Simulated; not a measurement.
# V2O at 3 levels of theory: results, times and hardware

V2O has 3 atoms, and is taken here as neutral and with spin multiplicity 3, which need not be its ground state. A run at the PBE0-D4/def2-TZVP level (121 basis functions) finished in 8.5 s, on 4 threads of an Arm Neoverse V2.

Neighbour distances: V–V 2.24 Å, V–O 1.73 to 1.83 Å. Single points, computed with an electronic-structure code. Settings: def2-TZVP (121 functions); unrestricted; no search from other starts. Each one ran with 4 threads of an Arm Neoverse V2.
- PBE-D4 (started from an earlier run): 2.2 s; energy −1962.70114 hartree
- r²SCAN-D4 (started from an earlier run): 11 s; energy −1963.11589 hartree
- PBE0-D4: 8.5 s; energy −1962.68675 hartree

No ratio to PBE-D4 is drawn for r²SCAN-D4 or PBE0-D4, because of different settings or a start from an earlier run. ⟨S²⟩ of the unrestricted determinant reaches 4.03, against 2.00 for a pure spin state.

The PBE0-D4 run was launched with `dft run in.yaml --threads 4 --pin off --events-out ev --progress --plain --max-ram 3916MiB`.

Times are wall-clock times, each measured once on a shared host, where other jobs can slow it. The program was a development build of December 2026, and later builds may differ in speed. Results belong to these settings; their convergence is not shown here.
